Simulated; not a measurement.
# Timings for LiAlBH3O: PBE, CCSD(T) and more

LiAlBH3O has 7 atoms, and is taken here as neutral and with spin multiplicity 1. A run at the CCSD(T)/def2-TZVPP level (165 basis functions) finished in 21 s, on 2 threads of an Arm Neoverse V2.

Neighbour distances include: Al–O 1.80 Å, Al–B 2.07 Å, Li–Al 2.62 Å, Li–O 1.84 Å. Single points, run with an electronic-structure code. Settings: def2-TZVPP (165 functions). Each one ran with 2 threads of an Arm Neoverse V2.

| Method | Energy (hartree) | Correlation energy (hartree) | HOMO–LUMO gap (eV) | Wall time | Notes |
| --- | --- | --- | --- | --- | --- |
| PBE-D4 | −351.57676 | – | – | 1.5 s |  |
| r²SCAN-D4 | −351.77216 | – | – | 3.0 s |  |
| B3LYP-D4 | −351.90829 | – | – | 1.9 s |  |
| PBE0-D4 | −351.60917 | – | 2.32 | 1.9 s |  |
| ωB97M-V | −351.79604 | – | – | 8.5 s |  |
| CCSD(T) | −351.21105 | −0.51488 | – | 21 s | 7 frozen orbitals |

On like hardware and at like settings, r²SCAN-D4 took about 2.0 times as long as PBE-D4, ωB97M-V about 5.7 times and CCSD(T) about 14 times.

The CCSD(T) run was launched with `dft run in.yaml --threads 2 --pin off --events-out ev --progress --plain --max-ram 4352MiB`.

Each time is the wall time of a single run on a shared host, where other jobs can slow it. The times of the program are those of a development build of December 2026. Unless noted, its times include a search for a lower state from other starts. Results belong to these settings; their convergence is not shown here.
